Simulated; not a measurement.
# The cost of calculations on Li4O2

Li4O2 has 6 atoms, and is taken here as neutral and with spin multiplicity 1. A run at the CCSD(T)/def2-TZVPP level (138 basis functions) took 12 s, on 4 threads of an Arm Neoverse V1, building on an earlier run.

Neighbour distances: O–O 1.55 Å, Li–O 1.76 to 1.86 Å, Li–Li 2.37 to 3.14 Å. Single points, run with an electronic-structure code. Settings: no search from other starts; started from an earlier run. Hardware for each run: 4 threads of an Arm Neoverse V1.

| Method | Basis | Energy (hartree) | Correlation energy (hartree) | HOMO–LUMO gap (eV) | Dipole (D) | Wall time | Notes |
| --- | --- | --- | --- | --- | --- | --- | --- |
| PBE-D4 | def2-TZVP (118 functions) | −180.39387 | – | 1.00 | 6.46 | 0.95 s | also forces |
| B97M-V | def2-TZVP (118 functions) | −180.67895 | – | 0.97 | – | 3.6 s |  |
| r²SCAN-D4 | def2-TZVP (118 functions) | −180.53803 | – | 1.63 | – | 1.5 s |  |
| HF | def2-TZVP (118 functions) | −179.60402 | – | 4.30 | – | 0.30 s |  |
| PBE0-D4 | def2-TZVP (118 functions) | −180.39384 | – | 2.07 | – | 0.80 s |  |
| CCSD(T) | def2-TZVPP (138 functions) | −180.31779 | −0.71212 | – | – | 12 s | 2 frozen orbitals |

No ratio to PBE-D4/def2-TZVP is drawn for the higher levels, since the runs differ in settings.

The CCSD(T)/def2-TZVPP run was launched with `dft run in.yaml --threads 4 --pin off --events-out ev --progress --plain --max-ram 3916MiB`.

Times are wall-clock times, each measured once on a shared host, where other jobs can slow it. The times of the program are those of a development build of December 2026. Results belong to these settings; their convergence is not shown here.
